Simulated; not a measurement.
Timings for ScTlTe2: PBE and HSE06

The system is a crystal of composition ScTlTe2. A run at the HSE06 level (4 atoms, 4×4×2 k mesh) took 30 s, on 4 threads of an Arm Neoverse V1. Every run below took under a minute.

Cell: 4 atoms, space group P4/mmm, edges of 4.420, 4.420 and 6.185 Å, angles of 90°, 30.21 Å³ per atom. Single points with forces and stress, run with an electronic-structure code. Settings: plane waves to 420 eV with PAW; no spin polarisation. Each run used 4 threads of an Arm Neoverse V1.

Method  k mesh  Gap (eV)  Pressure (GPa)  Wall time
PBE     4×4×4   none      0.3             1.7 s
HSE06   4×4×2   none      −0.2            30 s

No cost ratio is given, since the runs differ in settings.

The HSE06 run was launched with:
    dft run input.yaml --threads 4 --pin off --max-ram 3686MiB --backend cpu --events-out ev --progress --plain --runs-dir out

Each time is the wall time of a single run on a shared host, where other jobs can slow it. The times of the program are those of a development build of December 2026. The 4×4×2 mesh is coarse, and a denser one would cost more. Results belong to these settings; their convergence is not shown here.
